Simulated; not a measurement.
# The cost of calculations on SrCa3N2Br2

The system is a crystal of composition SrCa3N2Br2. A run at the HSE06 level (8 atoms, 2×4×2 k mesh) took 59 s, on 4 threads of an Arm Neoverse V2.

Cell: 8 atoms, space group Pm, edges of 6.513, 3.758 and 7.335 Å, angles of 90°, 107.3° and 90°, 21.43 Å³ per atom. Single points with forces, stress and bands on a path, computed with an electronic-structure code. Settings: no spin polarisation. Each run used 4 threads of an Arm Neoverse V2.
- PBE (plane waves to 420 eV with PAW; 4×8×4 mesh): 18 s; gap 2.22 eV, pressure 1.1 GPa, largest force 0.023 eV/Å
- r²SCAN (plane waves to 500 eV with PAW; 4×8×4 mesh): 20 s; gap 2.58 eV, pressure 0.0 GPa, largest force 0.001 eV/Å
- HSE06 (plane waves to 420 eV with PAW; 2×4×2 mesh): 59 s; gap 3.31 eV, pressure 0.1 GPa, largest force 0.113 eV/Å
- PBE0 (plane waves to 420 eV with PAW; 2×4×2 mesh; also fields on a grid): 71 s; gap 4.04 eV, pressure 0.0 GPa, largest force 0.109 eV/Å

No ratio to PBE is drawn for r²SCAN, HSE06 or PBE0, since the runs differ in settings.

Starting cell: 8 atoms, space group Pm, edges of 6.541, 3.776 and 7.409 Å, angles of 90°, 107.2° and 90°, 21.85 Å³ per atom. Relaxation of cell and atoms, computed with an electronic-structure code. Settings: plane waves to 500 eV with PAW; a 4×6×4 k mesh; no spin polarisation. r²SCAN took 74 s on 4 threads of an Arm Neoverse V2. Result: relaxed volume 21.43 Å³/atom, gap 2.58 eV.

The HSE06 run was launched with `dft run input.yaml --threads 4 --pin off --max-ram 5529MiB --backend cpu --events-out ev --progress --plain --runs-dir out`.

Times are wall-clock times, each measured once on a host shared with other jobs, which makes it rough. The times of the program are those of a development build of December 2026. Gaps are read on the k mesh, which can miss the band edges. Results belong to these settings; their convergence is not shown here.
